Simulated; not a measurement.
# RbYO2: results and run times by method

The system is a crystal of composition RbYO2. A run at the r²SCAN level (4 atoms, 9×9×9 k mesh) took 44 s, on 1 thread of an Arm Neoverse V1.

Cell: 4 atoms, space group R-3m, edges of 6.812 Å, angles of 29.6°, 17.08 Å³ per atom. Single points with forces and stress, run with an electronic-structure code. Settings: no spin polarisation.
- PBE (plane waves to 420 eV with PAW; 18×18×18 mesh; also analysis of states): 74 s on 1 thread of an Arm Neoverse V2; gap 3.67 eV, pressure 2.0 GPa, largest force 0.061 eV/Å
- PBEsol (plane waves to 420 eV with PAW; 6×6×6 mesh): 0.41 s on 4 threads of an AMD EPYC 9R45 (Zen 5); gap 3.58 eV, pressure −2.0 GPa, largest force 0.082 eV/Å
- r²SCAN (plane waves to 500 eV with PAW; 9×9×9 mesh; also Bader charges and fields on a grid): 44 s on 1 thread of an Arm Neoverse V1; gap 4.22 eV, pressure 0.0 GPa, largest force 0.007 eV/Å

No ratio to PBE is drawn for r²SCAN, since the runs differ in hardware and settings.

The r²SCAN run was launched with `dft run input.yaml --threads 1 --pin off --max-ram 2560MiB --backend cpu --events-out ev --progress --plain --runs-dir out`.

Each time is the wall time of a single run on a shared host, where other jobs can slow it. The program was a development build of December 2026, and later builds may differ in speed. Gaps are read on the k mesh, which can miss the band edges. The results hold for the settings shown, and need not be converged.
